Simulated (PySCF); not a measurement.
# How long does PBE0 take for C6H12Si?

C6H12Si (SMILES CC[SiH]1CC=CC1) has 19 atoms, and is taken here as neutral and with spin multiplicity 1. An NMR calculation at the PBE0/pcSseg-1 level (186 basis functions) took 30 s in PySCF, on 1 thread of an Intel Xeon Platinum 8488C (Sapphire Rapids).

Neighbour distances: Si–C 1.90 to 1.91 Å, C–C 1.32 to 1.52 Å, Si–H 1.47 Å, C–H 1.08 to 1.09 Å. NMR calculations with field gradients, computed with PySCF 2.14.0 (with in-house routines). Settings: density fitting. Hardware for each run: 1 thread of an Intel Xeon Platinum 8488C (Sapphire Rapids).

| Method | Basis | Mean C shielding (ppm) | Mean H shielding (ppm) | HOMO–LUMO gap (eV) | Wall time |
| --- | --- | --- | --- | --- | --- |
| PW91 | STO-3G (51 functions) | 183.6 | 31.22 | 6.70 | 9.4 s |
| PBE0 | pcSseg-1 (186 functions) | 131.1 | 29.37 | 7.78 | 30 s |

No cost ratio is given, since the runs differ in settings.

Times are wall-clock times, each measured once on a shared host, where other jobs can slow it. The results hold for the settings shown, and need not be converged.
